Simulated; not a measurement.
What PBE and MP2 cost for SiI4

SiI4 has 5 atoms, and is taken here with a charge of −1 and with spin multiplicity 2. A run at the MP2/def2-SVP level (122 basis functions) needed 9.3 s, on 1 thread of an Intel Xeon 6975P-C (Granite Rapids). Every run below took under a minute.

Neighbour distances: Si–I 2.67 Å. Single points, computed with an electronic-structure code. Settings: def2-SVP (122 functions); unrestricted; core potential. Each one ran with 1 thread of an Intel Xeon 6975P-C (Granite Rapids).

Method   Energy (hartree)  Correlation energy (hartree)  Wall time  Notes
PBE      −1480.23978       –                             3.9 s
r²SCAN   −1480.87662       –                             18 s
HF       −1475.64861       –                             7.8 s
B3LYP    −1480.82278       –                             11 s
ωB97M-V  −1480.33894       –                             43 s
MP2      −1476.21516       −0.56655                      9.3 s      21 frozen orbitals

No ratio to PBE is drawn for the higher levels, because of searches for a lower state.

The MP2 run was launched with:
    dft run in.yaml --threads 1 --pin off --max-ram 3480MiB --events-out events.jsonl --progress --plain --runs-dir runs

Each time is the wall time of a single run on a shared host, where other jobs can slow it. The program was a development build of December 2026, and later builds may differ in speed. Unless noted, its times include a search for a lower state from other starts. The results hold for the settings shown, and need not be converged.
